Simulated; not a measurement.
Timings for W3Co: PBE and r²SCAN

The system is a crystal of composition W3Co. A run at the r²SCAN level (4 atoms, 12×12×12 k mesh) took 12 s, on 1 thread of an Intel Xeon 6975P-C (Granite Rapids). Every run below took under a minute.

Cell: 4 atoms, space group Fm-3m, edges of 4.393 Å, angles of 60°, 14.99 Å³ per atom. Single points with forces and stress, run with an electronic-structure code. Settings: a 12×12×12 k mesh; no spin polarisation.

Method  Basis        Gap (eV)  Pressure (GPa)  Wall time  Hardware
PBE     PAW, 420 eV  none      −1.9            15 s       1 thread, Intel Xeon at 2.5 GHz (Skylake/Cascade Lake)
r²SCAN  PAW, 500 eV  none      −7.3            12 s       1 thread, Intel Xeon 6975P-C (Granite Rapids)

No ratio is drawn from the two times, since the runs differ in hardware and settings.

The r²SCAN run was launched with:
    dft run input.yaml --threads 1 --pin off --max-ram 2560MiB --backend cpu --events-out ev --progress --plain --runs-dir out

Each time is the wall time of a single run on a host shared with other jobs, which makes it rough. The program was a development build of December 2026, and later builds may differ in speed. The results hold for the settings shown, and need not be converged.
